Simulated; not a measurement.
# What PBEsol and r²SCAN cost for Mg2Al2Se5

The system is a crystal of composition Mg2Al2Se5. A relaxation of cell and atoms at the r²SCAN+rVV10 level (9 atoms, 8×8×8 k mesh) took 5.4 min, on 4 threads of an Arm Neoverse V2. Every run below took under ten minutes.

Starting cell: 9 atoms, space group R3m, edges of 15.872 Å, angles of 13.6°, 21.30 Å³ per atom. Relaxation of cell and atoms, run with an electronic-structure code. Settings: plane waves to 500 eV with PAW; an 8×8×8 k mesh; no spin polarisation. r²SCAN+rVV10 took 5.4 min on 4 threads of an Arm Neoverse V2. Result: relaxed volume 21.51 Å³/atom, no gap.

Starting cell: 9 atoms, space group R3m, edges of 17.013 Å, angles of 12.9°, 23.75 Å³ per atom. Relaxation of cell and atoms, computed with an electronic-structure code. Settings: plane waves to 420 eV with PAW; a 6×6×6 k mesh; no spin polarisation. PBEsol took 94 s on 4 threads of an Arm Neoverse V2. Result: relaxed volume 21.30 Å³/atom, no gap.

The r²SCAN+rVV10 run was launched with `dft run input.yaml --threads 4 --pin off --max-ram 4608MiB --backend cpu --events-out ev --progress --plain --runs-dir out`.

Times are wall-clock times, each measured once on a shared host, where other jobs can slow it. The program was a development build of December 2026, and later builds may differ in speed. Results belong to these settings; their convergence is not shown here.
